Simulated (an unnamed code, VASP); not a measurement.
How long does HSE06 take for SnO?

The system is a periodic cell of composition SnO. A run at the HSE06 level (64 atoms, 1×1×1 shifted k mesh) needed 31 s in the unnamed code, on one NVIDIA H100 GPU and 4 threads of an AMD EPYC 7R13 (Zen 3).

Cell: 64 atoms, space group P4/nmm, edges of 11.993, 11.993 and 10.659 Å, angles of 63.6°, 63.6° and 52.8°, 16.56 Å³ per atom. Single points with forces and stress, run with the unnamed code. Settings: a 1×1×1 shifted k mesh; no spin polarisation. Hardware for each run: one NVIDIA H100 GPU and 4 threads of an AMD EPYC 7R13 (Zen 3).

Method  Basis                         Gap (eV)  Pressure (GPa)  Largest force (eV/Å)  Wall time
r²SCAN  PAW (an earlier set), 500 eV  0.10      3.5             0.067                 2.5 s
HSE06   PAW (an earlier set), 420 eV  0.36      2.9             0.080                 31 s

No cost ratio is given, since the runs differ in settings.

Another cell: 64 atoms, space group P4/nmm, edges of 10.744, 10.744 and 12.307 Å, angles of 115.9°, 115.9° and 90°, 17.46 Å³ per atom. Single point with forces and stress, computed with VASP 6.6.1. Settings: plane waves to 600 eV with PAW (O, Sn_d); a 1×1×1 k mesh; no spin polarisation; PBE. Result: pressure 5.0 GPa, largest force 0.583 eV/Å.

The forces show that the atoms are well away from equilibrium.

Times are wall-clock times, each measured once on a shared host, where other jobs can slow it. Other jobs may have used the GPU too. The times of the unnamed code are those of a development build of December 2026. Gaps are read on the k mesh, which can miss the band edges. The results hold for the settings shown, and need not be converged.
